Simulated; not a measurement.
Al3Si5C5N3: results and run times by method

The system is a periodic cell of composition Al3Si5C5N3. A run at the HSE06 level (192 atoms, 1×1×1 k mesh) took 69 s, on one NVIDIA GB200 GPU and 8 threads of an Arm Neoverse V2.

Cell: 192 atoms, space group P1, edges of 12.398, 16.106 and 10.062 Å, angles of 90°, 10.47 Å³ per atom. Single point with forces, populations and analysis of states, computed with an electronic-structure code. Settings: plane waves to 420 eV with PAW; a 1×1×1 k mesh; no spin polarisation. HSE06 took 69 s on one NVIDIA GB200 GPU and 8 threads of an Arm Neoverse V2. Result: gap 3.19 eV, largest force 0.272 eV/Å.

Starting cell: 192 atoms, space group P1, edges of 12.362, 16.058 and 10.046 Å, angles of 90°, 10.39 Å³ per atom. Relaxation of the atoms and part of the cell, run with an electronic-structure code. Further output: populations. Settings: plane waves to 420 eV with PAW; a 1×1×1 shifted k mesh; no spin polarisation. PBEsol took 8.6 s on one NVIDIA GB200 GPU and 8 threads of an Arm Neoverse V2. Result: relaxed volume 10.47 Å³/atom, gap 2.36 eV.

The HSE06 run was launched with:
    dft run in.yaml --threads 8 --pin off --max-ram 118750MiB --runs-dir r --events-out ev --progress --plain --backend cuda --devices 0, --max-vram 170GiB

Each time is the wall time of a single run on a shared host, where other jobs can slow it. Other jobs may have used the GPU too. The program was a development build of December 2026, and later builds may differ in speed. Gaps are read on the k mesh, which can miss the band edges. The results hold for the settings shown, and need not be converged.
